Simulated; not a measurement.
How long does r²SCAN take for AlSiPH6?

AlSiPH6 (SMILES [AlH2-]1[SiH2][PH2+]1) has 9 atoms, and is taken here as neutral and with spin multiplicity 1. A run at the r²SCAN-D4/def2-SVP level (84 basis functions) finished in 2.1 s, on 1 thread of an AMD EPYC 7R43 (Zen 3). Every run below took under ten seconds.

Neighbour distances include: Si–P 2.36 Å, Al–P 2.43 Å, Al–Si 2.47 Å, P–H 1.38 to 1.39 Å. Single points, run with an electronic-structure code. Each one ran with 1 thread of an AMD EPYC 7R43 (Zen 3).

Method     Basis                    Energy (hartree)  HOMO–LUMO gap (eV)  Wall time  Notes
r²SCAN-D4  def2-SVP (84 functions)  −876.47856        4.34                2.1 s      no search from other starts
HF         STO-3G (33 functions)    −864.95748        –                   0.22 s

No cost ratio is given, since the runs differ in settings.

The r²SCAN-D4/def2-SVP run was launched with:
    dft run input.yaml --threads 1 --pin off --max-ram 2610MiB --events-out events.jsonl --progress --plain --runs-dir runs

Times are wall-clock times, each measured once on a host shared with other jobs, which makes it rough. The program was a development build of December 2026, and later builds may differ in speed. Unless noted, its times include a search for a lower state from other starts. The results hold for the settings shown, and need not be converged.
